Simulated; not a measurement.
# Timings for C3H8GeO: r²SCAN, CCSD(T) and more

C3H8GeO (SMILES CC1O[CH]1[GeH3]) has 13 atoms, and is taken here as neutral and with spin multiplicity 1. A run at the CCSD(T)/def2-SVP level (128 basis functions) needed 19 s, on 2 threads of an Intel Xeon Platinum 8375C (Ice Lake). Every run below took under a minute.

Neighbour distances include: Ge–C 1.96 Å, C–O 1.41 to 1.42 Å, C–C 1.47 to 1.50 Å, Ge–H 1.54 Å. Single points, computed with an electronic-structure code. Each one ran with 2 threads of an Intel Xeon Platinum 8375C (Ice Lake).

| Method | Basis | Energy (hartree) | Correlation energy (hartree) | HOMO–LUMO gap (eV) | Dipole (D) | Wall time | Notes |
| --- | --- | --- | --- | --- | --- | --- | --- |
| PBE0 | def2-SVPD (185 functions) | −2270.42919 | – | 8.07 | 1.87 | 6.9 s | also forces |
| MP2 | def2-TZVPP (284 functions) | −2269.51567 | −1.00823 | – | – | 11 s | 13 frozen orbitals |
| CCSD(T) | def2-SVP (128 functions) | −2268.93111 | −0.90920 | – | – | 19 s | 13 frozen orbitals |

No ratio to PBE0/def2-SVPD is drawn for MP2/def2-TZVPP or CCSD(T)/def2-SVP, since the runs differ in settings.

Another geometry was used too. Neighbour distances include: Ge–C 1.96 Å, C–O 1.39 to 1.41 Å, C–C 1.47 to 1.51 Å, Ge–H 1.49 to 1.50 Å. Single point, computed with an electronic-structure code. Settings: def2-SVP (128 functions); no search from other starts. r²SCAN-D4 took 1.7 s on 2 threads of an Intel Xeon Platinum 8375C (Ice Lake). Result: energy −2270.77886 hartree, HOMO–LUMO gap 7.08 eV.

The CCSD(T)/def2-SVP run was launched with `dft run input.yaml --threads 2 --pin off --max-ram 5220MiB --events-out events.jsonl --progress --plain --runs-dir runs`.

Each time is the wall time of a single run on a host shared with other jobs, which makes it rough. The program was a development build of December 2026, and later builds may differ in speed. Unless noted, its times include a search for a lower state from other starts. Results belong to these settings; their convergence is not shown here.
